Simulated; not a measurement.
# CH3FOZn at 2 levels of theory: results, times and hardware

CH3FOZn has 7 atoms, and is taken here as neutral and with spin multiplicity 1. A run at the r²SCAN-D4/def2-SVP level (88 basis functions) took 1.6 s, on 2 threads of an Arm Neoverse V2. Every run below took under ten seconds.

Neighbour distances: Zn–C 2.24 Å, C–F 1.41 Å, C–O 1.19 Å, C–H 1.10 Å. No bond of normal length joins CHFOZn, H and H, which come within 0.82 Å. Single points, run with an electronic-structure code. Hardware for each run: 2 threads of an Arm Neoverse V2.

| Method | Basis | Energy (hartree) | Wall time | Notes |
| --- | --- | --- | --- | --- |
| r²SCAN-D4 | def2-SVP (88 functions) | −1993.75759 | 1.6 s | no search from other starts |
| HF | STO-3G (36 functions) | −1968.07402 | 1.2 s |  |

No ratio is drawn from the two times, since the runs differ in settings.

The r²SCAN-D4/def2-SVP run was launched with `dft run input.yaml --threads 2 --pin off --max-ram 4350MiB --events-out events.jsonl --progress --plain --runs-dir runs`.

Times are wall-clock times, each measured once on a shared host, where other jobs can slow it. The times of the program are those of a development build of December 2026. Unless noted, its times include a search for a lower state from other starts. Results belong to these settings; their convergence is not shown here.
